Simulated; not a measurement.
# Al2SiNH7: results and run times by method

Al2SiNH7 has 11 atoms, and is taken here as neutral and with spin multiplicity 1. A run at the r²SCAN-D4/def2-SVP level (103 basis functions) took 1.1 s, on 2 threads of an Intel Xeon 6975P-C (Granite Rapids). Every run below took under ten seconds.

Neighbour distances include: Al–Si 2.42 Å, Al–Al 2.71 Å, Si–N 2.10 Å, Al–N 1.85 to 1.90 Å. Single points, computed with an electronic-structure code. Hardware for each run: 2 threads of an Intel Xeon 6975P-C (Granite Rapids).
- r²SCAN-D4 (def2-SVP, 103 functions; no search from other starts): 1.1 s; energy −832.92351 hartree, HOMO–LUMO gap 4.55 eV
- HF (STO-3G, 39 functions): 0.12 s; energy −821.44837 hartree

No cost ratio is given, since the runs differ in settings.

The r²SCAN-D4/def2-SVP run was launched with `dft run input.yaml --threads 2 --pin off --max-ram 4350MiB --events-out events.jsonl --progress --plain --runs-dir runs`.

Each time is the wall time of a single run on a shared host, where other jobs can slow it. The times of the program are those of a development build of December 2026. Unless noted, its times include a search for a lower state from other starts. The results hold for the settings shown, and need not be converged.
